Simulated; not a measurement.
C3H9OTa at 11 levels of theory: results, times and hardware

C3H9OTa (SMILES [CH3][Ta]([CH3])([CH3])=[O]) has 14 atoms, and is taken here as neutral and with spin multiplicity 1. A run at the CCSD(T)/def2-TZVPP level (306 basis functions) finished in 26 min, on 4 threads of an Arm Neoverse V1.

Neighbour distances: Ta–O 1.71 Å, Ta–C 2.16 Å, C–H 1.09 to 1.10 Å. Single points, run with an electronic-structure code. Settings: core potential. Each one ran with 4 threads of an Arm Neoverse V1.

Method     Basis                       Energy (hartree)  Correlation energy (hartree)  HOMO–LUMO gap (eV)  Dipole (D)  Wall time  Notes
LDA        def2-TZVPP (306 functions)  −250.33597        –                             4.51                –           2.0 s
revPBE-D4  def2-TZVPP (306 functions)  −252.17034        –                             4.67                –           3.2 s
B97M-V     def2-TZVPP (306 functions)  −252.12157        –                             5.20                –           15 s
r²SCAN-D4  def2-TZVPP (306 functions)  −252.05931        –                             5.13                3.09        7.5 s      also forces
BHLYP-D4   def2-TZVPP (306 functions)  −251.89616        –                             9.13                –           4.3 s
HSE06-D4   def2-TZVPP (306 functions)  −251.88264        –                             6.09                –           4.8 s
PBE0-D4    def2-TZVPP (306 functions)  −251.89523        –                             6.87                –           4.1 s
PBE-QIDH   def2-TZVPP (306 functions)  −251.77187        –                             –                   –           9.5 s      4 frozen orbitals
MP2        def2-QZVPP (579 functions)  −251.54797        −1.30665                      –                   –           35 s       4 frozen orbitals
RPA@PBE    def2-TZVPP (306 functions)  −252.04274        −1.88583                      –                   –           11 s       4 frozen orbitals
CCSD(T)    def2-TZVPP (306 functions)  −251.50727        −1.27644                      –                   –           26 min     4 frozen orbitals

With matching settings and hardware, PBE-QIDH/def2-TZVPP took about 4.7 times as long as LDA/def2-TZVPP, RPA@PBE/def2-TZVPP about 5.2 times and CCSD(T)/def2-TZVPP about 790 times. No ratio to LDA/def2-TZVPP is drawn for r²SCAN-D4/def2-TZVPP or MP2/def2-QZVPP, since the runs differ in settings.

The CCSD(T)/def2-TZVPP run was launched with:
    dft run in.yaml --threads 4 --pin off --events-out ev --progress --plain --max-ram 11315MiB

Times are wall-clock times, each measured once on a shared host, where other jobs can slow it. The times of the program are those of a development build of December 2026. Unless noted, its times include a search for a lower state from other starts. Results belong to these settings; their convergence is not shown here.
